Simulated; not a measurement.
CH4NS at 6 levels of theory: results, times and hardware

CH4NS (SMILES N[CH-]S) has 7 atoms, and is taken here with a charge of −1 and with spin multiplicity 1. A run at the CCSD(T)/def2-TZVPPD level (193 basis functions) needed 59 s, on 2 threads of an Arm Neoverse V1. Every run below took under five minutes.

Neighbour distances include: C–S 1.79 Å, C–N 1.46 Å, S–H 1.36 Å, N–H 1.01 to 1.02 Å. Single points, computed with an electronic-structure code. Settings: def2-TZVPPD (193 functions). Hardware for each run: 2 threads of an Arm Neoverse V1.

Method     Energy (hartree)  Correlation energy (hartree)  HOMO–LUMO gap (eV)  Wall time  Notes
PBE-D4     −493.17193        –                             –                   2.4 s
r²SCAN-D4  −493.36991        –                             –                   4.7 s
B3LYP-D4   −493.48635        –                             –                   3.5 s
PBE0-D4    −493.20555        –                             2.96                3.2 s
ωB97M-V    −493.38688        –                             –                   12 s
CCSD(T)    −492.78713        −0.65004                      –                   59 s       7 frozen orbitals

At the same numerical settings on the same kind of machine, r²SCAN-D4 took about 1.9 times as long as PBE-D4, ωB97M-V about 4.8 times and CCSD(T) about 24 times. The highest filled level lies above zero in at least one run, where the extra charge is then held only by the finite basis.

The CCSD(T) run was launched with:
    dft run in.yaml --threads 2 --pin off --events-out ev --progress --plain --max-ram 4352MiB

Times are wall-clock times, each measured once on a host shared with other jobs, which makes it rough. The program was a development build of December 2026, and later builds may differ in speed. Unless noted, its times include a search for a lower state from other starts. Results belong to these settings; their convergence is not shown here.
